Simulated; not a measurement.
# The cost of calculations on Sr8BSn8O24

The system is a supercell of composition Sr8BSn8O24. A run at the HSE06 level (41 atoms, 1×1×1 shifted k mesh) took 3.6 min, on 7 threads of an Arm Neoverse V2. Every run below took under five minutes.

Cell: 41 atoms, edges of 8.117 Å, angles of 90°, 13.04 Å³ per atom. Single points with forces, populations and analysis of states, run with an electronic-structure code. Settings: a 1×1×1 shifted k mesh; spin-polarised; symmetry off. Hardware for each run: 7 threads of an Arm Neoverse V2.

| Method | Basis | Gap (eV) | Largest force (eV/Å) | Net moment (μB) | Wall time |
| --- | --- | --- | --- | --- | --- |
| r²SCAN | PAW, 500 eV | 0.16 | 0.330 | 1.00 | 38 s |
| HSE06 | PAW, 420 eV | 0.53 | 0.410 | 1.00 | 3.6 min |

No ratio is drawn from the two times, since the runs differ in settings. At one k point in this cell, the results of HSE06 may be off.

The HSE06 run was launched with `dft run in.yaml --threads 7 --pin off --max-ram 13300MiB --runs-dir r --events-out ev --progress --plain`.

Times are wall-clock times, each measured once on a host shared with other jobs, which makes it rough. The times of the program are those of a development build of December 2026. With spin, its times can include a search for a lower state. Gaps lie between the cell's highest filled and lowest empty level on the k mesh. The 1×1×1 mesh is coarse, and a denser one would cost more. Results belong to these settings; their convergence is not shown here.
